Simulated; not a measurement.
# BSnSiCl at 3 levels of theory: results, times and hardware

BSnSiCl (SMILES Cl[B]1[Si]#[Sn]1) has 4 atoms, and is taken here as neutral and with spin multiplicity 3, which need not be its ground state. A run at the CCSD(T)/def2-TZVPP level (165 basis functions) needed 1.8 min, on 1 thread of an Intel Xeon 6975P-C (Granite Rapids).

Neighbour distances: Sn–Si 2.57 Å, B–Sn 2.27 Å, B–Cl 1.74 Å, B–Si 1.97 Å. Single points, computed with an electronic-structure code. Settings: unrestricted; core potential. Hardware for each run: 1 thread of an Intel Xeon 6975P-C (Granite Rapids).
- PBE0 (def2-TZVPD, 182 functions; also forces): 17 s; energy −988.54414 hartree, dipole 1.65 D
- CCSD(T) (def2-TZVPP, 165 functions; 15 frozen orbitals): 1.8 min; energy −987.19051 hartree, correlation energy −0.73420 hartree

No ratio is drawn from the two times, since the runs differ in settings.

Another geometry was used too. Neighbour distances: Sn–Si 2.52 Å, B–Sn 2.21 Å, B–Cl 1.72 Å, B–Si 1.94 Å. Single point, run with an electronic-structure code. Settings: def2-SVP (76 functions); unrestricted; no search from other starts; core potential. r²SCAN-D4 took 2.3 s on 1 thread of an Intel Xeon 6975P-C (Granite Rapids). Result: energy −988.56507 hartree.

The CCSD(T)/def2-TZVPP run was launched with `dft run input.yaml --threads 1 --pin off --max-ram 2610MiB --events-out events.jsonl --progress --plain --runs-dir runs`.

Each time is the wall time of a single run on a host shared with other jobs, which makes it rough. The times of the program are those of a development build of December 2026. Unless noted, its times include a search for a lower state from other starts. Results belong to these settings; their convergence is not shown here.
